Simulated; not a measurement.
B2SiH: results and run times by method

B2SiH has 4 atoms, and is taken here as neutral and with spin multiplicity 4, which need not be its ground state. A run at the CCSDT(Q)/cc-pVDZ level (51 basis functions) finished in 39 s, on 1 thread of an Arm Neoverse V2. Every run below took under a minute.

Neighbour distances: B–Si 1.98 Å, B–B 1.56 Å, B–H 1.18 Å. Single points, run with an electronic-structure code. Settings: unrestricted.

Method    Basis                       Energy (hartree)  Correlation energy (hartree)  Wall time  Hardware                                            Notes
PBE       cc-pVDZ (51 functions)      −339.34532        –                             5.5 s      1 thread, Arm Neoverse V2
r²SCAN    cc-pVDZ (51 functions)      −339.51556        –                             16 s       1 thread, Arm Neoverse V2
HF        cc-pVDZ (51 functions)      −338.71517        –                             0.94 s     1 thread, Arm Neoverse V2
B3LYP     cc-pVDZ (51 functions)      −339.60365        –                             2.6 s      1 thread, Arm Neoverse V2
PBE0      cc-pVDZ (51 functions)      −339.38467        –                             2.6 s      1 thread, Arm Neoverse V2
ωB97M-V   cc-pVDZ (51 functions)      −339.53082        –                             6.5 s      1 thread, Arm Neoverse V2
B2PLYP    cc-pVDZ (51 functions)      −339.38754        –                             2.3 s      1 thread, Arm Neoverse V2                           7 frozen orbitals
RPA@PBE   cc-pVDZ (51 functions)      −339.06970        −0.37701                      7.5 s      1 thread, Arm Neoverse V2                           7 frozen orbitals
CCSD(T)   cc-pVDZ (51 functions)      −338.94156        −0.22639                      7.0 s      1 thread, Arm Neoverse V2                           7 frozen orbitals
CCSD(T)   def2-TZVPP (118 functions)  −338.99999        −0.26972                      15 s       1 × NVIDIA H100 + 2 threads, AMD EPYC 7R13 (Zen 3)  7 frozen orbitals
CCSDT(Q)  cc-pVDZ (51 functions)      −338.94402        −0.22885                      39 s       1 thread, Arm Neoverse V2                           7 frozen orbitals

No ratio to PBE/cc-pVDZ is drawn for the higher levels, because of different hardware or settings or searches for a lower state. CCSDT(Q)/cc-pVDZ lies 2.46 millihartree below CCSD(T)/cc-pVDZ.

The CCSDT(Q)/cc-pVDZ run was launched with:
    dft run in.yaml --threads 1 --pin off --events-out ev --progress --plain --max-ram 2393MiB

Times are wall-clock times, each measured once on a shared host, where other jobs can slow it. Other jobs may have used the GPU too. The program was a development build of December 2026, and later builds may differ in speed. Unless noted, its times include a search for a lower state from other starts. Results belong to these settings; their convergence is not shown here.
